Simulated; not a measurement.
# How long does CCSD(T) take for CH3BO?

CH3BO has 6 atoms, and is taken here as neutral and with spin multiplicity 1. A run at the CCSD(T)/def2-TZVPP level (135 basis functions) needed 7.0 s, on 2 threads of an Arm Neoverse V2. Every run below took under ten seconds.

Neighbour distances include: C–O 1.37 Å, B–C 1.39 Å, O–H 0.96 Å, C–H 1.10 Å. Single points, run with an electronic-structure code. Settings: def2-TZVPP (135 functions). Each run used 2 threads of an Arm Neoverse V2.
- PBE-D4: 0.75 s; energy −139.76587 hartree
- r²SCAN-D4: 1.5 s; energy −139.85700 hartree
- B3LYP-D4: 0.90 s; energy −139.95292 hartree
- PBE0-D4: 0.90 s; energy −139.77267 hartree, HOMO–LUMO gap 4.06 eV
- ωB97M-V: 3.3 s; energy −139.88316 hartree
- CCSD(T) (3 frozen orbitals): 7.0 s; energy −139.65103 hartree, correlation energy −0.53312 hartree

At the same numerical settings on the same kind of machine, ωB97M-V took about 2.2 times as long as r²SCAN-D4, and CCSD(T) about 4.7 times. No ratio to r²SCAN-D4 is drawn for B3LYP-D4 or PBE0-D4, because of a very short run.

The CCSD(T) run was launched with `dft run in.yaml --threads 2 --pin off --events-out ev --progress --plain --max-ram 4352MiB`.

Each time is the wall time of a single run on a host shared with other jobs, which makes it rough. The times of the program are those of a development build of December 2026. Unless noted, its times include a search for a lower state from other starts. Results belong to these settings; their convergence is not shown here.
